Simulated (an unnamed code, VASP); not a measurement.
# PbC: results and run times by method

The system is a crystal of composition PbC. A run at the r²SCAN level (6 atoms, 6×6×6 k mesh) finished in 63 s in the unnamed code, on 1 thread of an Intel Xeon at 2.5 GHz (Skylake/Cascade Lake).

Starting cell: 6 atoms, space group R3m, edges of 5.055 Å, angles of 85.2°, 21.31 Å³ per atom. Relaxation of cell and atoms, run with VASP 6.6.1. Settings: plane waves to 600 eV with PAW (C, Pb_d); a 6×6×6 k mesh; no spin polarisation. PBE result: relaxed volume 21.46 Å³/atom, no gap.

Another cell: 6 atoms, space group R3m, edges of 5.072 Å, angles of 84.5°, 21.47 Å³ per atom. Single point with forces and stress, run with the unnamed code. Settings: plane waves to 500 eV with PAW; a 6×6×6 k mesh; no spin polarisation. r²SCAN took 63 s on 1 thread of an Intel Xeon at 2.5 GHz (Skylake/Cascade Lake). Result: no gap, pressure −1.4 GPa, largest force 0.355 eV/Å.

The r²SCAN run was launched with `dft run input.yaml --threads 1 --pin off --max-ram 2560MiB --backend cpu --events-out ev --progress --plain --runs-dir out`.

Each time is the wall time of a single run on a host shared with other jobs, which makes it rough. The times of the unnamed code are those of a development build of December 2026. Results belong to these settings; their convergence is not shown here.
